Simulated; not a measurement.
CAgClO: results and run times by method

CAgClO has 4 atoms, and is taken here as neutral and with spin multiplicity 3, which need not be its ground state. A run at the PBE0-D4/def2-TZVP level (139 basis functions) took 14 s, on 4 threads of an Arm Neoverse V1.

Neighbour distances: Ag–Cl 2.25 Å, Ag–C 1.96 Å, C–O 1.14 Å. Single points, run with an electronic-structure code. Settings: def2-TZVP (139 functions); unrestricted; no search from other starts; core potential. Hardware for each run: 4 threads of an Arm Neoverse V1.

Method     Energy (hartree)  Wall time  Notes
PBE-D4     −720.18739        10 s       started from an earlier run
r²SCAN-D4  −720.44135        22 s       started from an earlier run
PBE0-D4    −720.18707        14 s

No ratio to PBE-D4 is drawn for r²SCAN-D4 or PBE0-D4, because of different settings or a start from an earlier run.

The PBE0-D4 run was launched with:
    dft run in.yaml --threads 4 --pin off --events-out ev --progress --plain --max-ram 3916MiB

Times are wall-clock times, each measured once on a shared host, where other jobs can slow it. The program was a development build of December 2026, and later builds may differ in speed. The results hold for the settings shown, and need not be converged.
